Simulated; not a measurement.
# The cost of calculations on C3H7FGe

C3H7FGe (SMILES FC1C[CH]1[GeH3]) has 12 atoms, and is taken here as neutral and with spin multiplicity 1. A run at the CCSD(T)/def2-TZVPP level (270 basis functions) took 5.5 min, on 4 threads of an Arm Neoverse V1.

Neighbour distances include: Ge–C 1.94 Å, C–F 1.36 Å, C–C 1.48 to 1.52 Å, Ge–H 1.54 Å. Single points, run with an electronic-structure code. Hardware for each run: 4 threads of an Arm Neoverse V1.

| Method | Basis | Energy (hartree) | Correlation energy (hartree) | HOMO–LUMO gap (eV) | Dipole (D) | Wall time | Notes |
| --- | --- | --- | --- | --- | --- | --- | --- |
| PBE-D4 | def2-TZVPP (270 functions) | −2294.84789 | – | 6.74 | 1.10 | 3.0 s | also forces |
| r²SCAN-D4 | def2-TZVPP (270 functions) | −2295.29430 | – | 7.42 | 1.17 | 6.0 s | also forces |
| PBE0-D4 | def2-TZVPP (270 functions) | −2294.92164 | – | 8.93 | – | 3.8 s |  |
| ωB97M-V | def2-TZVPP (270 functions) | −2295.20813 | – | 12.82 | 1.25 | 14 s | also forces |
| ωB97X-V | def2-TZVPP (270 functions) | −2295.16299 | – | 13.23 | – | 9.5 s |  |
| B2PLYP | def2-TZVPP (270 functions) | −2294.87853 | – | – | – | 7.0 s | 13 frozen orbitals |
| MP2 | def2-QZVPP (527 functions) | −2293.90410 | −1.33207 | – | – | 33 s | 13 frozen orbitals |
| CCSD(T) | def2-TZVPP (270 functions) | −2293.60699 | −1.08658 | – | – | 5.5 min | 13 frozen orbitals |

On like hardware and at like settings, r²SCAN-D4/def2-TZVPP took about 2.0 times as long as PBE-D4/def2-TZVPP, and ωB97M-V/def2-TZVPP about 4.7 times. No ratio to PBE-D4/def2-TZVPP is drawn for the other higher levels, since the runs differ in settings.

The CCSD(T)/def2-TZVPP run was launched with `dft run in.yaml --threads 4 --pin off --events-out ev --progress --plain --max-ram 10444MiB`.

Times are wall-clock times, each measured once on a shared host, where other jobs can slow it. The times of the program are those of a development build of December 2026. Unless noted, its times include a search for a lower state from other starts. Results belong to these settings; their convergence is not shown here.
